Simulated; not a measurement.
# Timings for Zn16NHO15: PBE, HSE06 and more

The system is a supercell of composition Zn16NHO15 with a charge of +1 per cell. A run at the HSE06 level (33 atoms, 1×1×1 shifted k mesh) finished in 2.2 min, on 8 threads of an Arm Neoverse V2, building on an earlier run. Every run below took under five minutes.

Cell: 33 atoms, edges of 6.560, 6.560 and 10.588 Å, angles of 90°, 90° and 120°, 11.96 Å³ per atom. Single points with forces, run with an electronic-structure code. Settings: a 1×1×1 shifted k mesh; spin-polarised; total moment held. Hardware for each run: 8 threads of an Arm Neoverse V2.
- LDA (plane waves to 420 eV with PAW (an earlier set)): 7.5 s; gap 0.22 eV, largest force 0.539 eV/Å, net moment 1.00 μB
- PBE (plane waves to 550 eV with PAW (an earlier set)): 11 s; gap 0.25 eV, largest force 0.013 eV/Å, net moment 1.00 μB
- r²SCAN (plane waves to 500 eV with PAW (an earlier set)): 14 s; gap 0.39 eV, largest force 0.303 eV/Å, net moment 1.00 μB
- HSE06 (plane waves to 420 eV with PAW (an earlier set); started from an earlier run; also populations, field gradients and analysis of states): 2.2 min; gap 1.36 eV, largest force 0.866 eV/Å, net moment 1.00 μB

No ratio to PBE is drawn for r²SCAN or HSE06, since the runs differ in settings. The gap is 1.14 eV wider with HSE06 than with LDA. At one k point in this cell, the results of HSE06 may be off.

The HSE06 run was launched with `dft run input.yaml --threads 8 --pin off --max-ram 19783MiB --backend cpu --events-out ev --progress --plain --runs-dir out`.

Each time is the wall time of a single run on a host shared with other jobs, which makes it rough. The program was a development build of December 2026, and later builds may differ in speed. With spin, its times can include a search for a lower state. Gaps lie between the cell's highest filled and lowest empty level on the k mesh. The 1×1×1 mesh is coarse, and a denser one would cost more. The results hold for the settings shown, and need not be converged.
